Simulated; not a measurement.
# The cost of calculations on C2H3OSi

C2H3OSi (SMILES [CH2-]C1=[SiH]O1) has 7 atoms, and is taken here with a charge of −1 and with spin multiplicity 1. A run at the CCSD(T)/def2-TZVPPD level (213 basis functions) finished in 88 s, on 2 threads of an Arm Neoverse V1.

Neighbour distances include: Si–O 1.83 Å, Si–C 1.86 Å, C–O 1.34 Å, C–C 1.34 Å. Single points, computed with an electronic-structure code. Settings: def2-TZVPPD (213 functions). Each run used 2 threads of an Arm Neoverse V1.

| Method | Energy (hartree) | Correlation energy (hartree) | HOMO–LUMO gap (eV) | Wall time | Notes |
| --- | --- | --- | --- | --- | --- |
| PBE-D4 | −442.47053 | – | – | 2.7 s |  |
| r²SCAN-D4 | −442.67840 | – | – | 5.5 s |  |
| B3LYP-D4 | −442.82272 | – | – | 4.1 s |  |
| PBE0-D4 | −442.49363 | – | 4.80 | 4.4 s |  |
| ωB97M-V | −442.71457 | – | – | 12 s |  |
| CCSD(T) | −442.03891 | −0.74163 | – | 88 s | 8 frozen orbitals |

At the same numerical settings on the same kind of machine, r²SCAN-D4 took about 2.1 times as long as PBE-D4, ωB97M-V about 4.3 times and CCSD(T) about 33 times.

The CCSD(T) run was launched with `dft run in.yaml --threads 2 --pin off --events-out ev --progress --plain --max-ram 4352MiB`.

Each time is the wall time of a single run on a shared host, where other jobs can slow it. The times of the program are those of a development build of December 2026. Unless noted, its times include a search for a lower state from other starts. The results hold for the settings shown, and need not be converged.
